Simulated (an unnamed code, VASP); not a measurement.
# How long does r²SCAN take for Hg2In?

The system is a crystal of composition Hg2In. A relaxation of cell and atoms at the r²SCAN level (3 atoms, 12×12×12 k mesh) took 5.6 min in the unnamed code, on 1 thread of an Arm Neoverse V2.

Starting cell: 3 atoms, space group P6/mmm, edges of 5.055, 5.055 and 3.531 Å, angles of 90°, 90° and 120°, 26.05 Å³ per atom. Relaxation of cell and atoms, computed with the unnamed code. Settings: plane waves to 500 eV with PAW; a 12×12×12 k mesh; no spin polarisation. r²SCAN took 5.6 min on 1 thread of an Arm Neoverse V2. Result: relaxed volume 25.88 Å³/atom, no gap.

Another cell: 3 atoms, space group P6/mmm, edges of 5.331, 5.331 and 3.287 Å, angles of 90°, 90° and 120°, 26.97 Å³ per atom. Single point with forces and stress, run with VASP 6.6.1. Settings: plane waves to 500 eV with PAW (Hg, In_d); a 12×12×14 k mesh; no spin polarisation; PBE. Result: no gap, pressure 0.1 GPa.

A busy host probably lengthened the run of PBE.

The r²SCAN run was launched with `dft run input.yaml --threads 1 --pin off --max-ram 2560MiB --backend cpu --events-out ev --progress --plain --runs-dir out`.

Each time is the wall time of a single run on a host shared with other jobs, which makes it rough. The unnamed code was a development build of December 2026, and later builds may differ in speed. The results hold for the settings shown, and need not be converged.
